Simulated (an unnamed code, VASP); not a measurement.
What PBE and G₀W₀@PBE cost for KLiF2

The system is a crystal of composition KLiF2. A run at the G₀W₀@PBE level (4 atoms, 4×4×4 k mesh) finished in 4.3 min in the unnamed code, on 2 threads of an Arm Neoverse V1.

Cell: 4 atoms, space group R-3m, edges of 5.951 Å, angles of 31.6°, 12.88 Å³ per atom. Single points, run with the unnamed code. Settings: no spin polarisation.

Method      Basis                                k mesh    Gap (eV)  Pressure (GPa)  Largest force (eV/Å)  Correlation energy (eV/atom)  Wall time  Hardware                                                Notes
PBE         PAW, 420 eV                          10×10×10  6.70      2.7             0.001                 –                             3.3 s      2 threads, Arm Neoverse V1                              also forces, stress and bands on a path
r²SCAN      PAW, 500 eV                          8×8×8     7.45      0.0             0.002                 –                             4.4 s      2 threads, Arm Neoverse V1                              also forces and stress
HSE06       PAW, 420 eV                          4×4×4     8.77      1.1             0.025                 –                             7.4 s      4 threads, Arm Neoverse V1                              also forces and stress
HSE06       PAW, 420 eV                          6×6×6     8.77      1.1             0.025                 –                             33 s       4 threads, Intel Xeon Platinum 8488C (Sapphire Rapids)  also forces, stress and bands on a path
RPA@PBE     norm-conserving potentials, 1320 eV  4×4×4     –         –               –                     −10.295                       12 min     1 × NVIDIA H100 + 2 threads, AMD EPYC 7R13 (Zen 3)      response to 304 eV, extrapolated
G₀W₀@HSE06  PAW, 420 eV                          4×4×4     11.17     –               –                     –                             2.6 min    2 threads, Arm Neoverse V1                              193 empty bands; screening to 140 eV; contour deformation
G₀W₀@LDA    PAW, 420 eV                          4×4×4     10.27     –               –                     –                             79 s       2 threads, Arm Neoverse V1                              193 empty bands; screening to 140 eV; contour deformation
G₀W₀@PBE    PAW, 420 eV                          4×4×4     10.41     –               –                     –                             4.3 min    2 threads, Arm Neoverse V1                              355 empty bands; screening to 210 eV; contour deformation

No ratio to PBE is drawn for the higher levels, since the runs differ in hardware or settings. The 11.17 eV of G₀W₀@HSE06 is a quasiparticle gap; its starting point has 8.77 eV.

The cell is the same as above. Single points, run with VASP 6.6.1. Settings: no spin polarisation.

Method    Basis                               k mesh  Gap (eV)  Pressure (GPa)  Largest force (eV/Å)  Notes
PBE       PAW (F, K_sv, Li_sv), 520 eV        8×8×8   6.68      –               0.031                 also forces and stress
r²SCAN    PAW (F, K_sv, Li_sv), 520 eV        8×8×8   7.47      –               0.052                 also forces and stress
HSE06     PAW (F, K_sv, Li_sv), 650 eV        4×4×4   8.76      1.0             0.011                 also forces and stress
G₀W₀@PBE  PAW (F_GW, K_sv_GW, Li_GW), 500 eV  2×2×2   10.14     –               –                     146 bands; screening to 200 eV; PRECFOCK = Fast

From PBE to r²SCAN the gap goes from 6.68 to 7.47 eV. The 10.14 eV of G₀W₀@PBE is a quasiparticle gap; its starting point has 6.68 eV.

Starting cell: 4 atoms, space group R-3m, edges of 6.016 Å, angles of 32.1°, 13.69 Å³ per atom. Relaxation of cell and atoms, run with VASP 6.6.1. Settings: plane waves to 600 eV with PAW (F, K_sv, Li_sv); an 8×8×8 k mesh; no spin polarisation; r²SCAN. Result: relaxed volume 12.73 Å³/atom, gap 7.48 eV.

The G₀W₀@PBE (unnamed code) run was launched with:
    dft run input.yaml --threads 2 --pin off --max-ram 3686MiB --backend cpu --events-out ev --progress --plain --runs-dir out

Times are wall-clock times, each measured once on a host shared with other jobs, which makes it rough. Other jobs may have used the GPU too. The times of the unnamed code are those of a development build of December 2026. Gaps are read on the k mesh, which can miss the band edges. The 2×2×2 mesh is coarse. The results hold for the settings shown, and need not be converged.
